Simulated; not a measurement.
# Timings for AgF2: PBE, CCSD(T) and more

AgF2 (SMILES FF.[Ag+]) has 3 atoms, and is taken here with a charge of +1 and with spin multiplicity 1. A run at the CCSD(T)/def2-TZVPPD level (136 basis functions) finished in 12 s, on 2 threads of an Arm Neoverse V2.

Neighbour distances: F–F 1.38 Å. No bond of normal length joins Ag and F2, which come within 2.53 Å. Single points, run with an electronic-structure code. Settings: core potential. Hardware for each run: 2 threads of an Arm Neoverse V2.

| Method | Basis | Energy (hartree) | Correlation energy (hartree) | HOMO–LUMO gap (eV) | Wall time | Notes |
| --- | --- | --- | --- | --- | --- | --- |
| BLYP-D4 | def2-TZVPPD (136 functions) | −346.25949 | – | – | 1.2 s |  |
| PBE-D4 | def2-TZVPPD (136 functions) | −346.12419 | – | – | 1.0 s |  |
| B97M-V | def2-TZVPPD (136 functions) | −346.21138 | – | – | 4.0 s |  |
| r²SCAN-D4 | def2-TZVPPD (136 functions) | −346.25687 | – | – | 2.1 s |  |
| B3LYP-D4 | def2-TZVPPD (136 functions) | −346.34727 | – | – | 1.4 s |  |
| PBE0-D4 | def2-TZVPPD (136 functions) | −346.10233 | – | 6.92 | 1.2 s |  |
| ωB97M-V | def2-TZVPPD (136 functions) | −346.19092 | – | – | 4.6 s |  |
| B2PLYP | def2-TZVPPD (136 functions) | −346.10948 | – | – | 2.7 s | 2 frozen orbitals |
| MP2 | def2-QZVPPD (220 functions) | −345.92294 | −1.25976 | – | 4.1 s | 2 frozen orbitals |
| CCSD(T) | def2-TZVPPD (136 functions) | −345.80462 | −1.15043 | – | 12 s | 2 frozen orbitals |

With matching settings and hardware, ωB97M-V/def2-TZVPPD took about 4.6 times as long as PBE-D4/def2-TZVPPD, B2PLYP/def2-TZVPPD about 2.7 times and CCSD(T)/def2-TZVPPD about 12 times. No ratio to PBE-D4/def2-TZVPPD is drawn for MP2/def2-QZVPPD, since the runs differ in settings.

The CCSD(T)/def2-TZVPPD run was launched with `dft run in.yaml --threads 2 --pin off --events-out ev --progress --plain --max-ram 5222MiB`.

Each time is the wall time of a single run on a shared host, where other jobs can slow it. The program was a development build of December 2026, and later builds may differ in speed. Unless noted, its times include a search for a lower state from other starts. Results belong to these settings; their convergence is not shown here.
